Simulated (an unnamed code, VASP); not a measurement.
# The cost of calculations on KSnH3

The system is a crystal of composition KSnH3. A relaxation of cell and atoms at the r²SCAN+rVV10 level (5 atoms, 6×6×6 k mesh) took 10 s in the unnamed code, on 2 threads of an Arm Neoverse V2.

Starting cell: 5 atoms, space group Pm-3m, edges of 4.309 Å, angles of 90°, 16.00 Å³ per atom. Relaxation of cell and atoms, run with the unnamed code. Settings: plane waves to 500 eV with PAW; a 6×6×6 k mesh; no spin polarisation. r²SCAN+rVV10 took 10 s on 2 threads of an Arm Neoverse V2. Result: relaxed volume 15.97 Å³/atom, no gap.

Another cell: 5 atoms, space group Pm-3m, edges of 4.313 Å, angles of 90°, 16.04 Å³ per atom. Single point, computed with VASP 6.6.1. Settings: plane waves to 500 eV with PAW (H, K_sv, Sn_d); a 4×4×4 k mesh; no spin polarisation; PBEsol, with 1 MPI rank on an AMD EPYC 7R43 (Zen 3). Result: no gap, pressure 0.2 GPa.

A busy host probably lengthened the run of PBEsol.

The r²SCAN+rVV10 run was launched with `dft run input.yaml --threads 2 --pin off --max-ram 2211MiB --backend cpu --events-out ev --progress --plain --runs-dir out`.

Times are wall-clock times, each measured once on a host shared with other jobs, which makes it rough. The times of the unnamed code are those of a development build of December 2026. Results belong to these settings; their convergence is not shown here.
